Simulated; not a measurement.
C2H9AlSi: results and run times by method

C2H9AlSi (SMILES [CH3][AlH][CH2][SiH3]) has 13 atoms, and is taken here as neutral and with spin multiplicity 1. A run at the CCSD(T)/def2-TZVPP level (272 basis functions) took 1.8 min, on 4 threads of an Arm Neoverse V1. Every run below took under five minutes.

Neighbour distances include: Si–C 1.86 Å, Al–C 1.95 Å, Si–H 1.49 Å, Al–H 1.59 Å. Single points, run with an electronic-structure code. Hardware for each run: 4 threads of an Arm Neoverse V1.

Method     Basis                       Energy (hartree)  Correlation energy (hartree)  HOMO–LUMO gap (eV)  Dipole (D)  Wall time  Notes
BLYP-D4    def2-TZVPP (272 functions)  −613.55695        –                             4.74                –           2.3 s
revPBE-D4  def2-TZVPP (272 functions)  −613.48184        –                             4.85                –           2.1 s
B97M-V     def2-TZVPP (272 functions)  −613.47394        –                             5.26                –           9.5 s
r²SCAN-D4  def2-TZVPP (272 functions)  −613.49254        –                             5.36                1.17        4.9 s      also forces
HSE06-D4   def2-TZVPP (272 functions)  −613.24354        –                             6.00                –           3.4 s
LC-ωPBE    def2-TZVPP (272 functions)  −613.37936        –                             11.50               –           2.8 s
PBE0-D4    def2-TZVPP (272 functions)  −613.26260        –                             6.77                –           3.1 s
PBE-QIDH   def2-TZVPP (272 functions)  −613.07301        –                             –                   –           5.5 s      12 frozen orbitals
MP2        def2-QZVPP (524 functions)  −612.50753        −0.60733                      –                   –           23 s       12 frozen orbitals
RPA@PBE    def2-TZVPP (272 functions)  −612.87914        −1.04765                      –                   –           5.5 s      12 frozen orbitals
CCSD(T)    def2-TZVPP (272 functions)  −612.53249        −0.65251                      –                   –           1.8 min    12 frozen orbitals

On like hardware and at like settings, PBE-QIDH/def2-TZVPP took about 2.4 times as long as BLYP-D4/def2-TZVPP, RPA@PBE/def2-TZVPP about 2.4 times and CCSD(T)/def2-TZVPP about 46 times. No ratio to BLYP-D4/def2-TZVPP is drawn for r²SCAN-D4/def2-TZVPP or MP2/def2-QZVPP, since the runs differ in settings.

The CCSD(T)/def2-TZVPP run was launched with:
    dft run in.yaml --threads 4 --pin off --events-out ev --progress --plain --max-ram 10444MiB

Times are wall-clock times, each measured once on a shared host, where other jobs can slow it. The program was a development build of December 2026, and later builds may differ in speed. Unless noted, its times include a search for a lower state from other starts. Results belong to these settings; their convergence is not shown here.
